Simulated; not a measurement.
# Si40CH26O8: results and run times by method

The system is a slab of composition Si40CH26O8. A run at the HSE06-D3(BJ) level (75 atoms, 1×1×1 k mesh) finished in 15 s, on one NVIDIA H100 GPU and 4 threads of an AMD EPYC 7R13 (Zen 3). Every run below took under a minute.

Cell: 75 atoms, edges of 10.862, 10.862 and 24.070 Å, angles of 90°. Single points, run with an electronic-structure code. Settings: a 1×1×1 k mesh; no spin polarisation. Each one ran with one NVIDIA H100 GPU and 4 threads of an AMD EPYC 7R13 (Zen 3).
- LDA (plane waves to 420 eV with PAW; also forces): 9.1 s; gap 1.21 eV, largest force 0.740 eV/Å
- PBE (plane waves to 420 eV with PAW; also forces): 7.3 s; gap 1.35 eV, largest force 0.298 eV/Å
- r²SCAN (plane waves to 500 eV with PAW; also forces): 12 s; gap 1.59 eV, largest force 0.490 eV/Å
- HSE06-D3(BJ) (plane waves to 420 eV with PAW): 15 s; gap 2.09 eV

No ratio to PBE is drawn for r²SCAN or HSE06-D3(BJ), since the runs differ in settings. The gap is 0.74 eV wider with HSE06-D3(BJ) than with PBE.

Each time is the wall time of a single run on a shared host, where other jobs can slow it. Other jobs may have used the GPU too. The times of the program are those of a development build of December 2026. Gaps lie between the cell's highest filled and lowest empty level on the k mesh. Results belong to these settings; their convergence is not shown here.
